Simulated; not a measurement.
# How long does HSE06 take for Mo18AgS36?

The system is a supercell of composition Mo18AgS36. A run at the HSE06 level (55 atoms, 1×1×1 shifted k mesh) took 64 s, on one NVIDIA H100 GPU and 2 threads of an AMD EPYC 7R13 (Zen 3), building on an earlier run. Every run below took under five minutes.

Cell: 55 atoms, edges of 9.367, 9.367 and 12.083 Å, angles of 90°, 90° and 120°, 16.69 Å³ per atom. Single points with forces, run with an electronic-structure code. Settings: a 1×1×1 shifted k mesh; spin-polarised; total moment held. Each run used one NVIDIA H100 GPU and 2 threads of an AMD EPYC 7R13 (Zen 3).
- PBE (plane waves to 550 eV with PAW (an earlier set)): 4.2 s; gap 0.05 eV, largest force 0.006 eV/Å, net moment 1.00 μB
- r²SCAN (plane waves to 500 eV with PAW (an earlier set)): 15 s; gap 0.08 eV, largest force 0.254 eV/Å, net moment 1.00 μB
- HSE06 (plane waves to 420 eV with PAW (an earlier set); started from an earlier run; also populations, field gradients and analysis of states): 64 s; largest force 0.575 eV/Å

No ratio to PBE is drawn for r²SCAN or HSE06, since the runs differ in settings. At one k point in this cell, the results of HSE06 may be off.

Each time is the wall time of a single run on a shared host, where other jobs can slow it. Other jobs may have used the GPU too. The program was a development build of December 2026, and later builds may differ in speed. With spin, its times can include a search for a lower state. Gaps lie between the cell's highest filled and lowest empty level on the k mesh. The 1×1×1 mesh is coarse, and a denser one would cost more. Results belong to these settings; their convergence is not shown here.
